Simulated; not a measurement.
# Cs4Pb4Br6Cl6: results and run times by method

The system is an interface cell of composition Cs4Pb4Br6Cl6. A run at the HSE06 level (20 atoms, 4×4×1 k mesh) finished in 62 s, on one NVIDIA H100 GPU and 4 threads of an AMD EPYC 7R13 (Zen 3). Every run below took under five minutes.

Cell: 20 atoms, edges of 5.882, 5.882 and 23.025 Å, angles of 90°. Single point with forces, populations and analysis of states, run with an electronic-structure code. Settings: plane waves to 420 eV with PAW; a 4×4×1 k mesh; no spin polarisation. HSE06 took 62 s on one NVIDIA H100 GPU and 4 threads of an AMD EPYC 7R13 (Zen 3). Result: gap 2.45 eV, largest force 0.085 eV/Å.

Another structure of this composition, at the start: 20 atoms, edges of 5.882, 5.882 and 22.601 Å, angles of 90°. Relaxation of the atoms and part of the cell, run with an electronic-structure code. Further output: populations and fields on a grid. Settings: plane waves to 420 eV with PAW; a 5×5×1 k mesh; no spin polarisation. PBEsol took 43 s on one NVIDIA H100 GPU and 4 threads of an AMD EPYC 7R13 (Zen 3). Result: gap 2.30 eV.

The HSE06 run was launched with `dft run in.yaml --threads 4 --pin off --max-ram 42750MiB --runs-dir r --events-out ev --progress --plain --backend cuda --devices 0, --max-vram 37GiB`.

Times are wall-clock times, each measured once on a shared host, where other jobs can slow it. Other jobs may have used the GPU too. The program was a development build of December 2026, and later builds may differ in speed. Gaps lie between the cell's highest filled and lowest empty level on the k mesh. The results hold for the settings shown, and need not be converged.
